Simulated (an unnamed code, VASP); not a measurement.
PuOBr: results and run times by method

The system is a crystal of composition PuOBr. A run at the r²SCAN level (6 atoms, 6×6×3 k mesh) took 30 s in the unnamed code, on 2 threads of an Arm Neoverse V1.

Cell: 6 atoms, space group P4/nmm, edges of 3.875, 3.875 and 8.019 Å, angles of 90°, 20.07 Å³ per atom. Single point with forces, stress and populations, run with VASP 6.6.1. Settings: plane waves to 600 eV with PAW (Br, O, Pu); a 4×4×4 k mesh; spin-polarised; PBEsol. Result: no gap, pressure −0.4 GPa, largest force 0.028 eV/Å, net moment 10.00 μB.

Another cell: 6 atoms, space group P4/nmm, edges of 4.022, 4.022 and 7.571 Å, angles of 90°, 20.41 Å³ per atom. Single point with forces and stress, computed with the unnamed code. Settings: plane waves to 500 eV with PAW; a 6×6×3 k mesh; no spin polarisation. r²SCAN took 30 s on 2 threads of an Arm Neoverse V1. Result: no gap, pressure −4.2 GPa, largest force 0.591 eV/Å.

The forces show that the atoms are well away from equilibrium.

The r²SCAN run was launched with:
    dft run input.yaml --threads 2 --pin off --max-ram 5120MiB --backend cpu --events-out ev --progress --plain --runs-dir out

Times are wall-clock times, each measured once on a host shared with other jobs, which makes it rough. The unnamed code was a development build of December 2026, and later builds may differ in speed. Some runs may not have reached the lowest state. Results belong to these settings; their convergence is not shown here.
